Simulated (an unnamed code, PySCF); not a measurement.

C3H10Sn has 14 atoms, and is taken here as neutral and with spin multiplicity 1. A run at the CCSD(T)/def2-TZVPP level (283 basis functions) finished in 2.9 s in the unnamed code, on one NVIDIA H100 GPU and 11 threads of an AMD EPYC 7R13 (Zen 3).

Neighbour distances: Sn–C 2.14 Å, Sn–H 1.72 Å, C–H 1.09 Å. The geometry need not be a minimum. Single points, run with the unnamed code. Settings: core potential.

| Method | Basis | Energy (hartree) | Correlation energy (hartree) | HOMO–LUMO gap (eV) | Wall time | Hardware | Notes |
| --- | --- | --- | --- | --- | --- | --- | --- |
| BLYP-D4 | def2-TZVPP (283 functions) | −334.55665 | – | – | 0.90 s | 11 threads, AMD EPYC 7R13 (Zen 3) |  |
| PBE-D4 | def2-TZVPP (283 functions) | −334.49834 | – | – | 0.90 s | 11 threads, AMD EPYC 7R13 (Zen 3) |  |
| B97M-V | def2-TZVPP (283 functions) | −334.68245 | – | – | 2.8 s | 11 threads, AMD EPYC 7R13 (Zen 3) |  |
| r²SCAN-D4 | def2-TZVPP (283 functions) | −334.68044 | – | – | 1.6 s | 11 threads, AMD EPYC 7R13 (Zen 3) |  |
| B3LYP-D4 | def2-TZVPP (283 functions) | −334.77855 | – | – | 1.2 s | 11 threads, AMD EPYC 7R13 (Zen 3) |  |
| PBE0-D4 | def2-TZVPP (283 functions) | −334.53646 | – | 8.62 | 1.3 s | 11 threads, AMD EPYC 7R13 (Zen 3) |  |
| ωB97M-V | def2-TZVPP (283 functions) | −334.54093 | – | – | 2.8 s | 11 threads, AMD EPYC 7R13 (Zen 3) |  |
| B2PLYP | def2-TZVPP (283 functions) | −334.34492 | – | – | 2.3 s | 11 threads, AMD EPYC 7R13 (Zen 3) | 7 frozen orbitals |
| MP2 | def2-QZVPP (553 functions) | −333.95172 | −1.13195 | – | 2.0 s | 1 × NVIDIA H100 + 11 threads, AMD EPYC 7R13 (Zen 3) | 7 frozen orbitals |
| RPA@PBE | def2-TZVPP (283 functions) | −334.19848 | −1.43349 | – | 2.6 s | 11 threads, AMD EPYC 7R13 (Zen 3) | 7 frozen orbitals |
| CCSD(T) | def2-TZVPP (283 functions) | −333.77127 | −0.95930 | – | 2.9 s | 1 × NVIDIA H100 + 11 threads, AMD EPYC 7R13 (Zen 3) | 7 frozen orbitals |

At the same numerical settings on the same kind of machine, ωB97M-V/def2-TZVPP took about as long as B97M-V/def2-TZVPP, and B2PLYP/def2-TZVPP about 0.82 times as long. A ratio under one can come from fewer iterations or a quieter host. No ratio to B97M-V/def2-TZVPP is drawn for the other higher levels, because of different hardware or settings or possibly different loads on the hosts.

Neighbour distances: Sn–C 2.14 Å, Sn–H 1.72 Å, C–H 1.09 Å. Single points, run with PySCF 2.14.0. Settings: core potential. Hardware for each run: 1 thread of an Intel Xeon at 2.7 GHz.

| Method | Basis | Energy (hartree) | Correlation energy (hartree) | HOMO–LUMO gap (eV) | Dipole (D) | Notes |
| --- | --- | --- | --- | --- | --- | --- |
| SVWN5 | def2-SVP (118 functions) | −333.01694 | – | 7.03 | 0.66 | also forces |
| TPSS | def2-SVP (118 functions) | −334.47143 | – | 7.31 | 0.68 | also forces |
| HF | def2-SVP (118 functions) | −332.66633 | – | 14.76 | 0.56 | also forces |
| PBE0 | def2-SVP (118 functions) | −334.38108 | – | 9.13 | 0.61 | also forces |
| B2PLYP | def2-SVPD (172 functions) | −334.11196 | – | – | – | 7 frozen orbitals |
| MP2 | def2-SVP (118 functions) | −333.22966 | −0.56334 | – | – | 7 frozen orbitals; also forces |

Neighbour distances at the start: Sn–C 2.14 to 2.16 Å, Sn–H 1.71 Å, C–H 1.09 Å. Geometry optimisation, run with the unnamed code. Settings: def2-TZVP (203 functions); core potential. PBE0-D4 took 13 s on one NVIDIA H100 GPU and 11 threads of an AMD EPYC 7R13 (Zen 3). Result: energy −334.53310 hartree, dipole 0.59 D.

The CCSD(T)/def2-TZVPP run was launched with `dft run in.yaml --threads 11 --pin off --events-out ev --progress --plain --max-ram 120832MiB --backend cuda --devices 0, --max-vram 75GiB`.

Times are wall-clock times, each measured once on a host shared with other jobs, which makes it rough. The unnamed code was a development build of December 2026, and later builds may differ in speed. Unless noted, its times include a search for a lower state from other starts. The results hold for the settings shown, and need not be converged.
